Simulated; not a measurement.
What HF and r²SCAN cost for InSi2H4Cl

InSi2H4Cl has 8 atoms, and is taken here as neutral and with spin multiplicity 1. A run at the r²SCAN-D4/def2-SVP level (100 basis functions) finished in 0.94 s, on 2 threads of an Intel Xeon 6975P-C (Granite Rapids).

Neighbour distances: In–Cl 2.61 Å, In–Si 2.81 Å, Si–Cl 2.50 Å, Si–H 1.46 to 1.47 Å. No bond of normal length joins InSiCl and SiH4, which come within 3.29 Å. Single points, run with an electronic-structure code. Each one ran with 2 threads of an Intel Xeon 6975P-C (Granite Rapids).

Method     Basis                     Energy (hartree)  HOMO–LUMO gap (eV)  Wall time  Notes
r²SCAN-D4  def2-SVP (100 functions)  −1231.33867       0.08                0.94 s     no search from other starts; core potential
HF         STO-3G (58 functions)     −6710.91364       –                   0.52 s

No cost ratio is given, since the runs differ in settings.

The r²SCAN-D4/def2-SVP run was launched with:
    dft run input.yaml --threads 2 --pin off --max-ram 4350MiB --events-out events.jsonl --progress --plain --runs-dir runs

Each time is the wall time of a single run on a host shared with other jobs, which makes it rough. The program was a development build of December 2026, and later builds may differ in speed. Unless noted, its times include a search for a lower state from other starts. The results hold for the settings shown, and need not be converged.
